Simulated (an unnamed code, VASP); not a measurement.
The cost of calculations on Au3Si

The system is a crystal of composition Au3Si. A run at the r²SCAN level (8 atoms, 5×5×5 k mesh) took 2.7 min in VASP, with 1 MPI rank on an Intel Xeon.

Starting cell: 8 atoms, space group Pm-3n, edges of 5.249 Å, angles of 90°, 18.07 Å³ per atom. Relaxation of cell and atoms, computed with the unnamed code. Settings: plane waves to 420 eV with PAW; an 8×8×8 k mesh; no spin polarisation; PBE. Result: relaxed volume 17.98 Å³/atom, no gap.

Another cell: 8 atoms, space group Pm-3n, edges of 5.059 Å, angles of 90°, 16.18 Å³ per atom. Single point, run with VASP 6.6.1. Settings: plane waves to 550 eV with PAW (Au, Si); a 5×5×5 k mesh; no spin polarisation. r²SCAN took 2.7 min with 1 MPI rank on an Intel Xeon. Result: no gap, pressure 13.4 GPa.

The time of r²SCAN includes a first step with PBE, which took 44 s.

Each step of the r²SCAN run was launched with:
    mpirun -np 1 vasp_std > vasp.out

Times are wall-clock times, each measured once on a shared host, where other jobs can slow it. Results belong to these settings; their convergence is not shown here.
